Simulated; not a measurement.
# Be2RhCu: results and run times by method

The system is a crystal of composition Be2RhCu. A relaxation of cell and atoms at the r²SCAN level (4 atoms, 14×14×14 k mesh) needed 23 s, on 1 thread of an Intel Xeon 6975P-C (Granite Rapids). Every run below took under a minute.

Starting cell: 4 atoms, space group Fm-3m, edges of 3.871 Å, angles of 60°, 10.25 Å³ per atom. Relaxations of cell and atoms, run with an electronic-structure code. Settings: a 14×14×14 k mesh; no spin polarisation.

| Method | Basis | Relaxed volume (Å³/atom) | Gap (eV) | Wall time | Hardware |
| --- | --- | --- | --- | --- | --- |
| PBE | PAW, 420 eV | 10.23 | none | 31 s | 1 thread, Arm Neoverse N1 |
| r²SCAN | PAW, 500 eV | 10.02 | none | 23 s | 1 thread, Intel Xeon 6975P-C (Granite Rapids) |

No ratio is drawn from the two times, since the runs differ in hardware and settings.

The r²SCAN run was launched with `dft run input.yaml --threads 1 --pin off --max-ram 2560MiB --backend cpu --events-out ev --progress --plain --runs-dir out`.

Each time is the wall time of a single run on a shared host, where other jobs can slow it. The program was a development build of December 2026, and later builds may differ in speed. Results belong to these settings; their convergence is not shown here.
